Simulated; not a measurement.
# Timings for C4H7F: PBE, CCSD(T) and more

C4H7F (SMILES C=CCCF) has 12 atoms, and is taken here as neutral and with spin multiplicity 1. A run at the CCSD(T)/def2-TZVPP level (253 basis functions) needed 2.0 min, on 4 threads of an Arm Neoverse V2.

Neighbour distances: C–F 1.39 Å, C–C 1.33 to 1.51 Å, C–H 1.08 to 1.10 Å. Single points, computed with an electronic-structure code. Each run used 4 threads of an Arm Neoverse V2.

| Method | Basis | Energy (hartree) | Correlation energy (hartree) | HOMO–LUMO gap (eV) | Dipole (D) | Wall time | Notes |
| --- | --- | --- | --- | --- | --- | --- | --- |
| PBE-D4 | def2-TZVPP (253 functions) | −256.24800 | – | 5.56 | 1.55 | 1.8 s | also forces |
| r²SCAN-D4 | def2-TZVPP (253 functions) | −256.41561 | – | 6.02 | 1.62 | 3.3 s | also forces |
| PBE0-D4 | def2-TZVPP (253 functions) | −256.27070 | – | 7.74 | – | 1.9 s |  |
| ωB97M-V | def2-TZVPP (253 functions) | −256.44642 | – | 12.07 | 1.67 | 7.5 s | also forces |
| ωB97X-V | def2-TZVPP (253 functions) | −256.47693 | – | 12.33 | – | 5.5 s |  |
| B2PLYP | def2-TZVPP (253 functions) | −256.35433 | – | – | – | 3.6 s | 5 frozen orbitals |
| MP2 | def2-QZVPP (495 functions) | −256.05918 | −0.98385 | – | – | 19 s | 5 frozen orbitals |
| CCSD(T) | def2-TZVPP (253 functions) | −256.05826 | −0.99444 | – | – | 2.0 min | 5 frozen orbitals |

With matching settings and hardware, r²SCAN-D4/def2-TZVPP took about 1.9 times as long as PBE-D4/def2-TZVPP, and ωB97M-V/def2-TZVPP about 4.3 times. No ratio to PBE-D4/def2-TZVPP is drawn for the other higher levels, since the runs differ in settings.

The CCSD(T)/def2-TZVPP run was launched with `dft run in.yaml --threads 4 --pin off --events-out ev --progress --plain --max-ram 10444MiB`.

Each time is the wall time of a single run on a shared host, where other jobs can slow it. The times of the program are those of a development build of December 2026. Unless noted, its times include a search for a lower state from other starts. The results hold for the settings shown, and need not be converged.
